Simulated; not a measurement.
# The cost of calculations on C3H7FSn

C3H7FSn (SMILES C=[C](F)[SnH2][CH3]) has 12 atoms, and is taken here as neutral and with spin multiplicity 1. A run at the CCSD(T)/def2-TZVPP level (272 basis functions) took 9.9 min, on 4 threads of an AMD EPYC.

Neighbour distances include: Sn–C 2.14 to 2.15 Å, C–F 1.35 Å, C–C 1.32 Å, Sn–H 1.71 Å. Single points, run with an electronic-structure code. Settings: core potential. Each one ran with 4 threads of an AMD EPYC.

| Method | Basis | Energy (hartree) | Correlation energy (hartree) | HOMO–LUMO gap (eV) | Dipole (D) | Wall time | Notes |
| --- | --- | --- | --- | --- | --- | --- | --- |
| PBE-D4 | def2-TZVPP (272 functions) | −432.45494 | – | 5.35 | 1.93 | 5.0 s | also forces |
| r²SCAN-D4 | def2-TZVPP (272 functions) | −432.67844 | – | 5.78 | 2.01 | 7.5 s | also forces |
| B3LYP-D4 | def2-TZVPP (272 functions) | −432.80810 | – | 7.08 | 2.08 | 9.6 s | also forces |
| PBE0-D4 | def2-TZVPP (272 functions) | −432.48008 | – | 7.54 | – | 6.5 s |  |
| ωB97X-V | def2-TZVPP (272 functions) | −432.62683 | – | 11.87 | – | 14 s |  |
| B2PLYP | def2-TZVPP (272 functions) | −432.33527 | – | – | – | 13 s | 8 frozen orbitals |
| MP2 | def2-QZVPP (520 functions) | −431.86671 | −1.35185 | – | – | 55 s | 8 frozen orbitals |
| CCSD(T) | def2-TZVPP (272 functions) | −431.66038 | −1.15705 | – | – | 9.9 min | 8 frozen orbitals |

With matching settings and hardware, r²SCAN-D4/def2-TZVPP took about 1.5 times as long as PBE-D4/def2-TZVPP, and B3LYP-D4/def2-TZVPP about 1.9 times. No ratio to PBE-D4/def2-TZVPP is drawn for the other higher levels, since the runs differ in settings.

The CCSD(T)/def2-TZVPP run was launched with `dft run in.yaml --threads 4 --pin off --events-out ev --progress --plain --max-ram 10444MiB`.

Times are wall-clock times, each measured once on a host shared with other jobs, which makes it rough. The times of the program are those of a development build of December 2026. Unless noted, its times include a search for a lower state from other starts. Results belong to these settings; their convergence is not shown here.
